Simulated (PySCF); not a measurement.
# TiAlH5O4: results and run times by method

TiAlH5O4 has 11 atoms, and is taken here as neutral and with spin multiplicity 1. A run at the CCSD(T)/def2-SVP level (130 basis functions) needed 2.4 min in PySCF, on 2 threads of an Intel Xeon Platinum 8488C (Sapphire Rapids). Every run below took under five minutes.

Neighbour distances include: Ti–Al 2.76 Å, Ti–O 1.72 to 1.95 Å, Al–O 1.83 to 1.90 Å, Al–H 1.59 Å. Single points, run with PySCF 2.14.0. Settings: density fitting. Each one ran with 2 threads of an Intel Xeon Platinum 8488C (Sapphire Rapids).

| Method | Basis | Energy (hartree) | Correlation energy (hartree) | HOMO–LUMO gap (eV) | Dipole (D) | Wall time | Notes |
| --- | --- | --- | --- | --- | --- | --- | --- |
| PBE-D4 | def2-TZVPP (300 functions) | −1395.59054 | – | 3.48 | 2.13 | 34 s |  |
| SVWN5 | def2-TZVPP (300 functions) | −1391.04136 | – | 3.26 | 2.08 | 25 s |  |
| r²SCAN-D4 | def2-TZVPP (300 functions) | −1396.06174 | – | 3.87 | 2.23 | 1.8 min |  |
| B3LYP-D4 | def2-TZVPP (300 functions) | −1396.30541 | – | 5.28 | 2.19 | 48 s |  |
| PBE0-D4 | def2-TZVPP (300 functions) | −1395.60687 | – | 5.77 | 2.22 | 41 s |  |
| ωB97M-V | def2-TZVPP (300 functions) | −1396.07301 | – | 10.15 | 2.28 | 2.5 min |  |
| B2PLYP | def2-TZVPP (300 functions) | −1395.78228 | – | – | – | 28 s | 14 frozen orbitals |
| MP2 | def2-TZVPP (300 functions) | −1394.60453 | −1.49311 | – | – | 8.4 s | 14 frozen orbitals |
| CCSD(T) | def2-SVP (130 functions) | −1393.72573 | −1.20540 | – | – | 2.4 min | 14 frozen orbitals |

With matching settings and hardware, ωB97M-V/def2-TZVPP took about 4.4 times as long as PBE-D4/def2-TZVPP, B2PLYP/def2-TZVPP about 0.82 times and MP2/def2-TZVPP about 0.25 times. A ratio under one can come from fewer iterations or a quieter host. No ratio to PBE-D4/def2-TZVPP is drawn for CCSD(T)/def2-SVP, since the runs differ in settings.

The CCSD(T)/def2-SVP run was launched with `python input.py`.

Each time is the wall time of a single run on a host shared with other jobs, which makes it rough. Results belong to these settings; their convergence is not shown here.
